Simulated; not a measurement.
What PBE and full CI cost for AsH3

AsH3 has 4 atoms, and is taken here with a charge of +1 and with spin multiplicity 4, which need not be its ground state. A run at the full CI/cc-pVDZ level (42 basis functions) finished in 13 s, on one NVIDIA H100 GPU and 2 threads of an AMD EPYC 7R13 (Zen 3).

Neighbour distances: As–H 1.50 Å. Single points, run with an electronic-structure code.

Method    Basis                   Energy (hartree)  Correlation energy (hartree)  Wall time  Hardware                                            Notes
PBE       cc-pVDZ (42 functions)  −2236.60466       –                             4.0 s      1 thread, AMD EPYC 7R13 (Zen 3)                     unrestricted
r²SCAN    cc-pVDZ (42 functions)  −2236.93155       –                             11 s       1 thread, AMD EPYC 7R13 (Zen 3)                     unrestricted
HF        cc-pVDZ (42 functions)  −2235.25748       –                             1.2 s      1 thread, AMD EPYC 7R13 (Zen 3)                     unrestricted
B3LYP     cc-pVDZ (42 functions)  −2236.98529       –                             3.7 s      1 thread, AMD EPYC 7R13 (Zen 3)                     unrestricted
PBE0      cc-pVDZ (42 functions)  −2236.66897       –                             2.7 s      1 thread, AMD EPYC 7R13 (Zen 3)                     unrestricted
ωB97M-V   cc-pVDZ (42 functions)  −2236.79506       –                             9.5 s      1 thread, AMD EPYC 7R13 (Zen 3)                     unrestricted
B2PLYP    cc-pVDZ (42 functions)  −2236.51128       –                             2.8 s      1 thread, AMD EPYC 7R13 (Zen 3)                     14 frozen orbitals; unrestricted
MP2       6-31G (35 functions)    −2235.10152       −0.19019                      0.48 s     1 thread, Arm Neoverse V2                           9 frozen orbitals; unrestricted; density fitting
RPA@PBE   cc-pVDZ (42 functions)  −2235.44223       −0.21002                      6.0 s      1 thread, AMD EPYC 7R13 (Zen 3)                     14 frozen orbitals; unrestricted
CCSD(T)   cc-pVDZ (42 functions)  −2235.37126       −0.11378                      3.8 s      1 thread, AMD EPYC 7R13 (Zen 3)                     14 frozen orbitals; unrestricted
CCSD(T)   cc-pVTZ (85 functions)  −2235.47312       −0.13759                      29 s       1 thread, Arm Neoverse V1                           14 frozen orbitals; unrestricted; also forces
CCSDT(Q)  cc-pVDZ (42 functions)  −2235.37454       −0.11706                      8.5 s      1 thread, AMD EPYC 7R13 (Zen 3)                     14 frozen orbitals; unrestricted
CCSDTQ    cc-pVDZ (42 functions)  −2235.37464       −0.11716                      16 s       1 × NVIDIA H100 + 2 threads, AMD EPYC 7R13 (Zen 3)  14 frozen orbitals; unrestricted
full CI   cc-pVDZ (42 functions)  −2235.37428       –                             13 s       1 × NVIDIA H100 + 2 threads, AMD EPYC 7R13 (Zen 3)  14 frozen orbitals; restricted open-shell

No ratio to PBE/cc-pVDZ is drawn for the higher levels, because of different hardware or settings or searches for a lower state. CCSDTQ/cc-pVDZ lies 3.38 millihartree below CCSD(T)/cc-pVDZ. The T1 diagnostic reaches 0.068, so coupled cluster is less dependable here than usual.

The full CI/cc-pVDZ run was launched with:
    dft run in.yaml --threads 2 --pin off --events-out ev --progress --plain --max-ram 24576MiB --backend cuda --devices 0, --max-vram 18GiB

Times are wall-clock times, each measured once on a host shared with other jobs, which makes it rough. Other jobs may have used the GPU too. The program was a development build of December 2026, and later builds may differ in speed. Unless noted, its times include a search for a lower state from other starts. The results hold for the settings shown, and need not be converged.
